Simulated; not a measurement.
# How long does HSE06 take for Al15NO24?

The system is a supercell of composition Al15NO24 with a charge of +2 per cell. A run at the HSE06 level (40 atoms, 1×1×1 shifted k mesh) finished in 12 s, on 8 threads of an Intel Xeon Platinum 8488C (Sapphire Rapids), building on an earlier run.

Cell: 40 atoms, edges of 5.181, 10.361 and 10.361 Å, angles of 55.3°, 8.76 Å³ per atom. Single points with forces, computed with an electronic-structure code. Settings: a 1×1×1 shifted k mesh; no spin polarisation. Each run used 8 threads of an Intel Xeon Platinum 8488C (Sapphire Rapids).
- LDA (plane waves to 420 eV with PAW (an earlier set)): 1.6 s; gap 1.60 eV, largest force 0.836 eV/Å
- PBE (plane waves to 550 eV with PAW (an earlier set)): 1.9 s; gap 1.63 eV, largest force 0.016 eV/Å
- r²SCAN (plane waves to 500 eV with PAW (an earlier set)): 2.8 s; gap 1.90 eV, largest force 0.591 eV/Å
- HSE06 (plane waves to 420 eV with PAW (an earlier set); started from an earlier run; also populations and analysis of states): 12 s; gap 3.24 eV, largest force 1.537 eV/Å

No ratio to PBE is drawn for r²SCAN or HSE06, since the runs differ in settings. The gap is 1.64 eV wider with HSE06 than with LDA.

The HSE06 run was launched with `dft run input.yaml --threads 8 --pin off --max-ram 18841MiB --backend cpu --events-out ev --progress --plain --runs-dir out`.

Each time is the wall time of a single run on a host shared with other jobs, which makes it rough. The program was a development build of December 2026, and later builds may differ in speed. Gaps lie between the cell's highest filled and lowest empty level on the k mesh. The 1×1×1 mesh is coarse, and a denser one would cost more. The results hold for the settings shown, and need not be converged.
